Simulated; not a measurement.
# AlSi2H2 at 4 levels of theory: results, times and hardware

AlSi2H2 (SMILES [AlH2-]1[Si]=[Si+]1) has 5 atoms, and is taken here as neutral and with spin multiplicity 2. A run at the CCSD(T)/def2-SVP level (64 basis functions) finished in 11 s, on 1 thread of an Intel Xeon Platinum 8488C (Sapphire Rapids). Every run below took under five minutes.

Neighbour distances: Si–Si 2.14 Å, Al–Si 2.54 Å, Al–H 1.60 Å. Single points, computed with an electronic-structure code. Settings: unrestricted. Each run used 1 thread of an Intel Xeon Platinum 8488C (Sapphire Rapids).
- PBE0 (def2-TZVPD, 147 functions; also forces): 13 s; energy −822.18276 hartree, dipole 0.53 D
- MP2 (def2-TZVPP, 154 functions; 15 frozen orbitals): 62 s; energy −821.14560 hartree, correlation energy −0.28594 hartree
- CCSD(T) (def2-SVP, 64 functions; 15 frozen orbitals): 11 s; energy −820.86182 hartree, correlation energy −0.28932 hartree

No ratio to PBE0/def2-TZVPD is drawn for MP2/def2-TZVPP or CCSD(T)/def2-SVP, since the runs differ in settings.

Another geometry was used too. Neighbour distances: Si–Si 2.26 Å, Al–Si 2.45 to 2.55 Å, Al–H 1.58 to 1.59 Å. Single point, run with an electronic-structure code. Settings: def2-SVP (64 functions); unrestricted; no search from other starts. r²SCAN-D4 took 2.6 s on 1 thread of an Intel Xeon Platinum 8488C (Sapphire Rapids). Result: energy −822.16603 hartree.

The CCSD(T)/def2-SVP run was launched with `dft run input.yaml --threads 1 --pin off --max-ram 2610MiB --events-out events.jsonl --progress --plain --runs-dir runs`.

Times are wall-clock times, each measured once on a host shared with other jobs, which makes it rough. The program was a development build of December 2026, and later builds may differ in speed. Unless noted, its times include a search for a lower state from other starts. The results hold for the settings shown, and need not be converged.
